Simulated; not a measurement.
# The cost of calculations on C4H4ClFSi

C4H4ClFSi (SMILES C#CC=C(F)[SiH2]Cl) has 11 atoms, and is taken here as neutral and with spin multiplicity 1. A run at the r²SCAN-D4/def2-SVP level (126 basis functions) needed 2.2 s, on 2 threads of an Intel Xeon at 2.7 GHz.

Neighbour distances include: Si–Cl 2.01 Å, Si–C 1.90 Å, C–F 1.36 Å, C–C 1.20 to 1.40 Å. Single points, run with an electronic-structure code. Each run used 2 threads of an Intel Xeon at 2.7 GHz.
- r²SCAN-D4 (def2-SVP, 126 functions; no search from other starts): 2.2 s; energy −1003.69432 hartree
- HF (STO-3G, 47 functions): 0.47 s; energy −990.10305 hartree

No cost ratio is given, since the runs differ in settings.

The r²SCAN-D4/def2-SVP run was launched with `dft run input.yaml --threads 2 --pin off --max-ram 4350MiB --events-out events.jsonl --progress --plain --runs-dir runs`.

Times are wall-clock times, each measured once on a host shared with other jobs, which makes it rough. The times of the program are those of a development build of December 2026. Unless noted, its times include a search for a lower state from other starts. The results hold for the settings shown, and need not be converged.
